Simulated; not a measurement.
# What PBE and r²SCAN cost for CaAl2Si2

The system is a crystal of composition CaAl2Si2. A relaxation of cell and atoms at the r²SCAN level (5 atoms, 12×12×6 k mesh) needed 88 s, on 1 thread of an Arm Neoverse V1. Every run below took under five minutes.

Starting cell: 5 atoms, space group P-3m1, edges of 4.138, 4.138 and 7.097 Å, angles of 90°, 90° and 120°, 21.05 Å³ per atom. Relaxations of cell and atoms, computed with an electronic-structure code. Settings: a 12×12×6 k mesh; no spin polarisation.
- PBE (plane waves to 420 eV with PAW): 33 s on 1 thread of an Arm Neoverse V2; relaxed volume 21.20 Å³/atom, no gap
- r²SCAN (plane waves to 500 eV with PAW): 88 s on 1 thread of an Arm Neoverse V1; relaxed volume 21.06 Å³/atom, no gap

No cost ratio is given, since the runs differ in hardware and settings.

The r²SCAN run was launched with `dft run input.yaml --threads 1 --pin off --max-ram 2560MiB --backend cpu --events-out ev --progress --plain --runs-dir out`.

Each time is the wall time of a single run on a host shared with other jobs, which makes it rough. The program was a development build of December 2026, and later builds may differ in speed. Results belong to these settings; their convergence is not shown here.
